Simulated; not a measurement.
C8Nb at 6 levels of theory: results, times and hardware

C8Nb has 9 atoms, and is taken here with a charge of +1 and with spin multiplicity 5, which need not be its ground state. A run at the CCSD(T)/def2-SVP level (143 basis functions) needed 5.7 min, on 4 threads of an Arm Neoverse V2, building on an earlier run. Every run below took under ten minutes.

Neighbour distances: Nb–C 1.99 Å, C–C 1.30 to 1.31 Å. Single points, run with an electronic-structure code. Settings: unrestricted; no search from other starts; core potential; started from an earlier run. Hardware for each run: 4 threads of an Arm Neoverse V2.

Method     Basis                      Energy (hartree)  Correlation energy (hartree)  Wall time  Notes
PBE-D4     def2-TZVP (288 functions)  −360.94905        –                             8.5 s
revPBE-D4  def2-TZVP (288 functions)  −361.31332        –                             8.5 s
r²SCAN-D4  def2-TZVP (288 functions)  −361.13663        –                             42 s
PBE0-D4    def2-TZVP (288 functions)  −360.87629        –                             31 s
MP2        def2-TZVP (288 functions)  −360.06012        −1.23629                      52 s       8 frozen orbitals
CCSD(T)    def2-SVP (143 functions)   −359.67533        −1.20600                      5.7 min    8 frozen orbitals

No ratio to PBE-D4/def2-TZVP is drawn for the higher levels, because of different settings or a start from an earlier run. ⟨S²⟩ of the unrestricted determinant reaches 8.61, against 6.00 for a pure spin state. The T1 diagnostic reaches 0.080, so coupled cluster is less dependable here than usual.

The CCSD(T)/def2-SVP run was launched with:
    dft run in.yaml --threads 4 --pin off --events-out ev --progress --plain --max-ram 4787MiB

Times are wall-clock times, each measured once on a shared host, where other jobs can slow it. The times of the program are those of a development build of December 2026. Results belong to these settings; their convergence is not shown here.
